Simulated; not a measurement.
# The cost of calculations on ZrS4

ZrS4 has 5 atoms, and is taken here as neutral and with spin multiplicity 5, which need not be its ground state. A run at the MP2/def2-TZVP level (188 basis functions) needed 3.4 s, on 4 threads of an Arm Neoverse V2, building on an earlier run. Every run below took under a minute.

Neighbour distances: Zr–S 2.60 Å, S–S 2.01 Å. Single points, run with an electronic-structure code. Settings: unrestricted; no search from other starts. Each one ran with 4 threads of an Arm Neoverse V2.

| Method | Basis | Energy (hartree) | Correlation energy (hartree) | Wall time | Notes |
| --- | --- | --- | --- | --- | --- |
| LDA | def2-TZVP (188 functions) | −1634.36000 | – | 1.5 s | core potential; started from an earlier run |
| PBE-D4 | def2-TZVP (188 functions) | −1639.27964 | – | 3.2 s | core potential; started from an earlier run |
| r²SCAN-D4 | def2-TZVP (188 functions) | −1639.85303 | – | 20 s | core potential; started from an earlier run |
| HF | STO-3G (63 functions) | −5076.07571 | – | 0.70 s |  |
| PBE0-D4 | def2-TZVP (188 functions) | −1639.37272 | – | 12 s | core potential; started from an earlier run |
| B2PLYP | def2-TZVP (188 functions) | −1639.31758 | – | 9.5 s | 20 frozen orbitals; core potential; started from an earlier run |
| MP2 | def2-TZVP (188 functions) | −1637.69756 | −0.90477 | 3.4 s | 20 frozen orbitals; core potential; started from an earlier run |

No ratio to PBE-D4/def2-TZVP is drawn for the higher levels, because of a start from an earlier run.

The MP2/def2-TZVP run was launched with `dft run in.yaml --threads 4 --pin off --events-out ev --progress --plain --max-ram 4787MiB`.

Each time is the wall time of a single run on a host shared with other jobs, which makes it rough. The program was a development build of December 2026, and later builds may differ in speed. The results hold for the settings shown, and need not be converged.
